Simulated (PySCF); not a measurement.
# C6H17AlS at 2 levels of theory: results, times and hardware

C6H17AlS (SMILES C[S+](C)[AlH2-][C](C)(C)C) has 25 atoms, and is taken here as neutral and with spin multiplicity 1. An NMR calculation at the PBE0/pcSseg-1 level (235 basis functions) needed 58 s in PySCF, on 1 thread of an Arm Neoverse V2. Every run below took under a minute.

Neighbour distances include: Al–S 2.48 Å, C–S 1.80 to 1.81 Å, Al–C 2.00 Å, C–C 1.53 Å. NMR calculations, computed with PySCF 2.14.0 (with in-house routines). Settings: pcSseg-1 (235 functions); density fitting. Hardware for each run: 1 thread of an Arm Neoverse V2.

| Method | Mean C shielding (ppm) | Mean H shielding (ppm) | HOMO–LUMO gap (eV) | Wall time | Notes |
| --- | --- | --- | --- | --- | --- |
| PBE0 | 158.9 | 29.57 | 6.40 | 58 s | also field gradients and fields on a grid |
| mPW1PW91 | 158.1 | 29.62 | 6.43 | 44 s |  |

No cost ratio is given, since the runs differ in settings.

Times are wall-clock times, each measured once on a host shared with other jobs, which makes it rough. Results belong to these settings; their convergence is not shown here.
